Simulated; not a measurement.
# Timings for CH4FNSiSn: r²SCANh and RPA@HSE06

CH4FNSiSn has 9 atoms, and is taken here with a charge of +1 and with spin multiplicity 2. A run at the RPA@HSE06/def2-mTZVP level (127 basis functions) took 8.0 s, on 4 threads of an Intel Xeon Platinum 8488C (Sapphire Rapids). Every run below took under a minute.

Neighbour distances include: Sn–Si 2.59 Å, Sn–N 2.19 Å, Si–F 1.63 Å, Si–C 1.92 Å. The geometry need not be a minimum. Single point, run with an electronic-structure code. Settings: def2-mTZVP (127 functions); unrestricted; core potential. RPA@HSE06 (12 frozen orbitals) took 8.0 s on 4 threads of an Intel Xeon Platinum 8488C (Sapphire Rapids). Result: energy −697.12109 hartree, correlation energy −1.00615 hartree.

Another geometry was used too. Neighbour distances include: Sn–Si 2.57 Å, Sn–N 2.15 Å, Si–F 1.57 Å, Si–C 1.94 Å. The geometry need not be a minimum. Single point with forces, computed with an electronic-structure code. Settings: def2-TZVPD (249 functions); unrestricted; scalar-relativistic; core potential. r²SCANh took 11 s on 4 threads of an Intel Xeon Platinum 8488C (Sapphire Rapids). Result: energy −699.30717 hartree.

The RPA@HSE06/def2-mTZVP run was launched with `dft run in.yaml --threads 4 --pin off --events-out ev --progress --plain --max-ram 10444MiB`.

Times are wall-clock times, each measured once on a shared host, where other jobs can slow it. The times of the program are those of a development build of December 2026. Unless noted, its times include a search for a lower state from other starts. The results hold for the settings shown, and need not be converged.
